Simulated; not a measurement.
# C5H7BO at 3 levels of theory: results, times and hardware

C5H7BO (SMILES BC1=CC=C(O)C1) has 14 atoms, and is taken here as neutral and with spin multiplicity 1. A run at the CCSD(T)/def2-SVP level (133 basis functions) took 13 s, on 2 threads of an Intel Xeon 6975P-C (Granite Rapids). Every run below took under a minute.

Neighbour distances include: C–O 1.34 Å, C–C 1.37 to 1.52 Å, B–C 1.51 Å, O–H 0.97 Å. Single points, computed with an electronic-structure code. Each run used 2 threads of an Intel Xeon 6975P-C (Granite Rapids).
- MP2 (def2-TZVPP, 315 functions; 7 frozen orbitals): 13 s; energy −294.15969 hartree, correlation energy −1.13174 hartree
- CCSD(T) (def2-SVP, 133 functions; 7 frozen orbitals): 13 s; energy −293.70986 hartree, correlation energy −1.01237 hartree

No cost ratio is given, since the runs differ in settings.

Another geometry was used too. Neighbour distances include: C–O 1.35 Å, C–C 1.35 to 1.51 Å, B–C 1.52 Å, O–H 0.96 Å. Single point, computed with an electronic-structure code. Settings: def2-SVP (133 functions); no search from other starts. r²SCAN-D4 took 1.6 s on 2 threads of an Intel Xeon 6975P-C (Granite Rapids). Result: energy −294.38157 hartree, HOMO–LUMO gap 3.15 eV.

The CCSD(T)/def2-SVP run was launched with `dft run input.yaml --threads 2 --pin off --max-ram 5220MiB --events-out events.jsonl --progress --plain --runs-dir runs`.

Times are wall-clock times, each measured once on a host shared with other jobs, which makes it rough. The program was a development build of December 2026, and later builds may differ in speed. Unless noted, its times include a search for a lower state from other starts. Results belong to these settings; their convergence is not shown here.
